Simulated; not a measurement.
# Timings for CH4MoO2S2: HF and r²SCAN

CH4MoO2S2 has 10 atoms, and is taken here as neutral and with spin multiplicity 1. A run at the r²SCAN-D4/def2-SVP level (129 basis functions) took 1.6 s, on 2 threads of an AMD EPYC 9R45 (Zen 5).

Neighbour distances include: Mo–S 2.15 to 2.31 Å, Mo–O 1.73 to 1.86 Å, S–O 1.64 Å, C–O 1.38 Å. Single points, computed with an electronic-structure code. Each one ran with 2 threads of an AMD EPYC 9R45 (Zen 5).

| Method | Basis | Energy (hartree) | HOMO–LUMO gap (eV) | Wall time | Notes |
| --- | --- | --- | --- | --- | --- |
| r²SCAN-D4 | def2-SVP (129 functions) | −1055.10786 | 2.07 | 1.6 s | no search from other starts; core potential |
| HF | STO-3G (64 functions) | −4909.79962 | – | 0.60 s |  |

No ratio is drawn from the two times, since the runs differ in settings.

The r²SCAN-D4/def2-SVP run was launched with `dft run input.yaml --threads 2 --pin off --max-ram 6090MiB --events-out events.jsonl --progress --plain --runs-dir runs`.

Times are wall-clock times, each measured once on a shared host, where other jobs can slow it. The times of the program are those of a development build of December 2026. Unless noted, its times include a search for a lower state from other starts. The results hold for the settings shown, and need not be converged.
